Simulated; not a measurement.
The cost of calculations on CH6GaN

CH6GaN (SMILES [CH3][GaH][NH2]) has 9 atoms, and is taken here as neutral and with spin multiplicity 3, which need not be its ground state. A run at the PBE0/def2-TZVPD level (182 basis functions) took 31 s, on 2 threads of an Intel Xeon at 2.7 GHz. Every run below took under a minute.

Neighbour distances include: Ga–N 1.82 Å, Ga–C 1.98 Å, Ga–H 1.57 Å, N–H 1.01 to 1.02 Å. Single point, computed with an electronic-structure code. Settings: def2-TZVPD (182 functions); unrestricted. PBE0 took 31 s on 2 threads of an Intel Xeon at 2.7 GHz. Result: energy −2020.82158 hartree.

Another geometry was used too. Neighbour distances include: Ga–N 1.85 Å, Ga–C 2.02 Å, Ga–H 1.59 Å, N–H 1.02 Å. Single point, computed with an electronic-structure code. Settings: def2-SVP (90 functions); unrestricted; no search from other starts. r²SCAN-D4 took 2.8 s on 2 threads of an Intel Xeon at 2.7 GHz. Result: energy −2020.80190 hartree.

The PBE0/def2-TZVPD run was launched with:
    dft run input.yaml --threads 2 --pin off --max-ram 4350MiB --events-out events.jsonl --progress --plain --runs-dir runs

Each time is the wall time of a single run on a host shared with other jobs, which makes it rough. The times of the program are those of a development build of December 2026. Unless noted, its times include a search for a lower state from other starts. Results belong to these settings; their convergence is not shown here.
